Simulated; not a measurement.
# Timings for CH4OSeSi: HF and r²SCAN

CH4OSeSi (SMILES [SiH3]OC=[Se]) has 8 atoms, and is taken here as neutral and with spin multiplicity 1. A run at the r²SCAN-D4/def2-SVP level (98 basis functions) took 1.7 s, on 2 threads of an Arm Neoverse V1. Every run below took under ten seconds.

Neighbour distances include: C–Se 1.76 Å, Si–O 1.66 Å, C–O 1.30 Å, Si–H 1.45 to 1.46 Å. Single points, run with an electronic-structure code. Each run used 2 threads of an Arm Neoverse V1.
- r²SCAN-D4 (def2-SVP, 98 functions; no search from other starts): 1.7 s; energy −2806.21764 hartree
- HF (STO-3G, 41 functions): 0.20 s; energy −2772.71978 hartree

No ratio is drawn from the two times, since the runs differ in settings.

The r²SCAN-D4/def2-SVP run was launched with `dft run input.yaml --threads 2 --pin off --max-ram 4350MiB --events-out events.jsonl --progress --plain --runs-dir runs`.

Times are wall-clock times, each measured once on a host shared with other jobs, which makes it rough. The program was a development build of December 2026, and later builds may differ in speed. Unless noted, its times include a search for a lower state from other starts. Results belong to these settings; their convergence is not shown here.
